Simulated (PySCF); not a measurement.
C5H15NSi2 at 2 levels of theory: results, times and hardware

C5H15NSi2 (SMILES CCC=C[SiH2]N[SiH2]C) has 23 atoms, and is taken here as neutral and with spin multiplicity 1. An NMR calculation at the PBE0/pcSseg-1 level (225 basis functions) needed 23 s in PySCF, on 1 thread of an AMD EPYC 9R45 (Zen 5). Every run below took under a minute.

Neighbour distances include: Si–N 1.74 Å, Si–C 1.87 to 1.88 Å, C–C 1.34 to 1.53 Å, Si–H 1.49 to 1.50 Å. NMR calculations, run with PySCF 2.14.0 (with in-house routines). Settings: pcSseg-1 (225 functions); density fitting. Hardware for each run: 1 thread of an AMD EPYC 9R45 (Zen 5).

Method   Mean C shielding (ppm)  Mean H shielding (ppm)  HOMO–LUMO gap (eV)  Wall time  Notes
PBE0     115.8                   28.59                   6.75                23 s       continuum solvent, chloroform; also field gradients
ωB97X-D  115.9                   28.80                   10.39               28 s

No cost ratio is given, since the runs differ in settings.

Each time is the wall time of a single run on a shared host, where other jobs can slow it. Results belong to these settings; their convergence is not shown here.
